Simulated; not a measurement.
# CrGe at 2 levels of theory: results, times and hardware

The system is a crystal of composition CrGe. A run at the r²SCAN level (2 atoms, 12×12×12 k mesh) needed 72 s, on 2 threads of an Arm Neoverse V2. Every run below took under five minutes.

Starting cell: 2 atoms, space group F-43m, edges of 3.436 Å, angles of 60°, 14.34 Å³ per atom. Relaxation of cell and atoms, run with an electronic-structure code. Further output: populations. Settings: plane waves to 420 eV with PAW; a 7×7×7 k mesh; spin-polarised. PBE took 10 s on 1 thread of an AMD EPYC 9R45 (Zen 5). Result: relaxed volume 21.93 Å³/atom, gap 0.01 eV, net moment 2.15 μB.

Another cell: 2 atoms, space group F-43m, edges of 3.803 Å, angles of 60°, 19.45 Å³ per atom. Single point with forces, stress and populations, run with an electronic-structure code. Settings: all-electron LAPW; a 12×12×12 k mesh; spin-polarised. r²SCAN took 72 s on 2 threads of an Arm Neoverse V2. Result: no gap, pressure 10.0 GPa, net moment 2.04 μB.

The r²SCAN run was launched with `dft run input.yaml --threads 2 --pin off --max-ram 7168MiB --backend cpu --events-out ev --progress --plain --runs-dir out`.

Each time is the wall time of a single run on a host shared with other jobs, which makes it rough. The program was a development build of December 2026, and later builds may differ in speed. With spin, its times can include a search for a lower state. Gaps are read on the k mesh, which can miss the band edges. Results belong to these settings; their convergence is not shown here.
